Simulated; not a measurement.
How long does CCSD(T) take for C2H8N2OW?

C2H8N2OW has 14 atoms, and is taken here as neutral and with spin multiplicity 1. A run at the CCSD(T)/def2-SVP level (142 basis functions) finished in 25 s, on 2 threads of an Intel Xeon 6975P-C (Granite Rapids). Every run below took under a minute.

Neighbour distances include: W–O 1.71 Å, W–N 1.76 to 1.94 Å, W–C 2.96 Å, C–N 1.45 Å. Single points, computed with an electronic-structure code. Settings: core potential. Each run used 2 threads of an Intel Xeon 6975P-C (Granite Rapids).

Method   Basis                       Energy (hartree)  Correlation energy (hartree)  Wall time  Notes
MP2      def2-TZVPP (323 functions)  −332.24510        −1.54193                      9.6 s      5 frozen orbitals
CCSD(T)  def2-SVP (142 functions)    −331.61964        −1.26495                      25 s       5 frozen orbitals

No ratio is drawn from the two times, since the runs differ in settings.

The CCSD(T)/def2-SVP run was launched with:
    dft run input.yaml --threads 2 --pin off --max-ram 6090MiB --events-out events.jsonl --progress --plain --runs-dir runs

Times are wall-clock times, each measured once on a shared host, where other jobs can slow it. The program was a development build of December 2026, and later builds may differ in speed. Unless noted, its times include a search for a lower state from other starts. Results belong to these settings; their convergence is not shown here.
